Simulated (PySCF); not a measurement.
Timings for MgB2H4O: r²SCAN and ωB97X

MgB2H4O has 8 atoms, and is taken here with a charge of +2 and with spin multiplicity 1. A run at the ωB97X-D3(BJ)/def2-TZVP level (149 basis functions) finished in 2.4 s in PySCF, on 1 thread of an Arm Neoverse V2. Every run below took under ten seconds.

Neighbour distances: B–O 1.23 to 1.44 Å, Mg–H 1.66 Å, B–H 1.19 Å. No bond of normal length joins B2H3O and MgH, which come within 67.16 Å. Single points, run with PySCF 2.14.0 (with in-house routines). Settings: density fitting. Hardware for each run: 1 thread of an Arm Neoverse V2.

Method         Basis                      Energy (hartree)  HOMO–LUMO gap (eV)  Wall time
r²SCAN-D3(BJ)  def2-SV(P) (68 functions)  −326.52416        4.16                3.3 s
ωB97X-D3(BJ)   def2-TZVP (149 functions)  −326.92892        9.58                2.4 s

No ratio is drawn from the two times, since the runs differ in settings.

Each time is the wall time of a single run on a host shared with other jobs, which makes it rough. Results belong to these settings; their convergence is not shown here.
